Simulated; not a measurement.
# CH4ClNSi2: results and run times by method

CH4ClNSi2 (SMILES N#C[SiH2][SiH2]Cl) has 9 atoms, and is taken here as neutral and with spin multiplicity 3, which need not be its ground state. A run at the LC-ωPBE/def2-TZVPD level (242 basis functions) took 64 s, on 4 threads of an Arm Neoverse V2.

Neighbour distances include: Si–Cl 2.06 Å, Si–Si 2.34 Å, Si–C 1.85 Å, C–N 1.15 Å. Single point, run with an electronic-structure code. Settings: ANO-RCC-VTZP (218 functions); unrestricted. ωB97X took 3.6 min on 4 threads of an Arm Neoverse V2. Result: energy −1137.00999 hartree.

Another geometry was used too. Neighbour distances include: Si–Cl 2.11 Å, Si–Si 2.20 Å, Si–C 1.86 Å, C–N 1.10 Å. The geometry need not be a minimum. Single point with forces, computed with an electronic-structure code. Settings: def2-TZVPD (242 functions); unrestricted. LC-ωPBE took 64 s on 4 threads of an Arm Neoverse V2. Result: energy −1133.93293 hartree, dipole 2.56 D.

The LC-ωPBE/def2-TZVPD run was launched with `dft run in.yaml --threads 4 --pin off --events-out ev --progress --plain --max-ram 10444MiB`.

Times are wall-clock times, each measured once on a shared host, where other jobs can slow it. The times of the program are those of a development build of December 2026. Unless noted, its times include a search for a lower state from other starts. Results belong to these settings; their convergence is not shown here.
